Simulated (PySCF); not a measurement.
# Timings for C3H3O2Tb: BP86 and TPSS

C3H3O2Tb has 9 atoms, and is taken here with a charge of +2 and with spin multiplicity 1. A run at the TPSS level (118 basis functions) finished in 11 s in PySCF, on 2 threads of an Arm Neoverse V1, building on an earlier run.

Neighbour distances include: Tb–O 2.05 Å, Tb–C 3.14 Å, C–O 1.30 Å, C–C 1.39 Å. Single points with forces, computed with PySCF 2.14.0. Settings: Tb lcecp-1-SVP with ECP54, O def2-SVP, C def2-SVP, H def2-SVP (118 functions); density fitting; 8 f electrons in the core, outside the multiplicity; started from an earlier run. Each run used 2 threads of an Arm Neoverse V1.

| Method | Energy (hartree) | HOMO–LUMO gap (eV) | Wall time |
| --- | --- | --- | --- |
| BP86 | −302.35841 | 2.74 | 8.2 s |
| TPSS | −302.35515 | 2.84 | 11 s |

No ratio is drawn from the two times, because of a start from an earlier run.

The TPSS run was launched with `OMP_NUM_THREADS=2 python run.py`.

Each time is the wall time of a single run on a host shared with other jobs, which makes it rough. Results belong to these settings; their convergence is not shown here.
